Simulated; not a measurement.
# The cost of calculations on CH5GeNS

CH5GeNS (SMILES C[S][Ge][NH2]) has 9 atoms, and is taken here as neutral and with spin multiplicity 1. A run at the CCSD(T)/def2-QZVPP level (423 basis functions) finished in 15 s, on one NVIDIA H100 GPU and 2 threads of an AMD EPYC 7R13 (Zen 3).

Neighbour distances include: Ge–S 2.25 Å, Ge–N 1.82 Å, C–S 1.81 Å, N–H 1.01 Å. Single points, run with an electronic-structure code.

| Method | Basis | Energy (hartree) | Correlation energy (hartree) | HOMO–LUMO gap (eV) | Dipole (D) | Wall time | Hardware | Notes |
| --- | --- | --- | --- | --- | --- | --- | --- | --- |
| PBE-D4 | def2-TZVPP (222 functions) | −2570.56055 | – | 3.63 | 2.74 | 3.5 s | 2 threads, AMD EPYC 7R13 (Zen 3) | also forces |
| r²SCAN-D4 | def2-TZVPP (222 functions) | −2571.06731 | – | 3.95 | 2.87 | 5.5 s | 2 threads, AMD EPYC 7R13 (Zen 3) | also forces |
| B3LYP-D4 | def2-TZVPP (222 functions) | −2571.24088 | – | 5.07 | 2.65 | 6.5 s | 2 threads, AMD EPYC 7R13 (Zen 3) | also forces |
| PBE0-D4 | def2-TZVPP (222 functions) | −2570.65000 | – | 5.49 | – | 4.0 s | 2 threads, AMD EPYC 7R13 (Zen 3) |  |
| ωB97M-V | def2-TZVPP (222 functions) | −2570.97562 | – | 9.47 | 2.66 | 14 s | 2 threads, AMD EPYC 7R13 (Zen 3) | also forces |
| B2PLYP | def2-TZVPP (222 functions) | −2570.58139 | – | – | – | 8.0 s | 2 threads, AMD EPYC 7R13 (Zen 3) | 16 frozen orbitals |
| CCSD(T) | def2-TZVPP (222 functions) | −2569.08884 | −0.87313 | – | – | 5.5 s | 1 × NVIDIA H100 + 2 threads, AMD EPYC 7R13 (Zen 3) | 16 frozen orbitals |
| CCSD(T) | def2-QZVPP (423 functions) | −2569.43385 | −1.16027 | – | – | 15 s | 1 × NVIDIA H100 + 2 threads, AMD EPYC 7R13 (Zen 3) | 16 frozen orbitals |

At the same numerical settings on the same kind of machine, r²SCAN-D4/def2-TZVPP took about 1.6 times as long as PBE-D4/def2-TZVPP, and ωB97M-V/def2-TZVPP about 4.0 times. No ratio to PBE-D4/def2-TZVPP is drawn for some of the others, since the runs differ in hardware or settings.

Neighbour distances at the start include: Ge–S 2.26 Å, Ge–N 1.80 Å, C–S 1.83 Å, N–H 1.01 Å. Geometry optimisation, computed with an electronic-structure code. Settings: def2-TZVP (177 functions). PBE0-D4 took 23 s on one NVIDIA H100 GPU and 2 threads of an AMD EPYC 7R13 (Zen 3). Result: energy −2570.64905 hartree, dipole 0.79 D.

The CCSD(T)/def2-QZVPP run was launched with `dft run in.yaml --threads 2 --pin off --events-out ev --progress --plain --max-ram 32768MiB --backend cuda --devices 0, --max-vram 18GiB`.

Each time is the wall time of a single run on a host shared with other jobs, which makes it rough. Other jobs may have used the GPU too. The program was a development build of December 2026, and later builds may differ in speed. Unless noted, its times include a search for a lower state from other starts. Results belong to these settings; their convergence is not shown here.
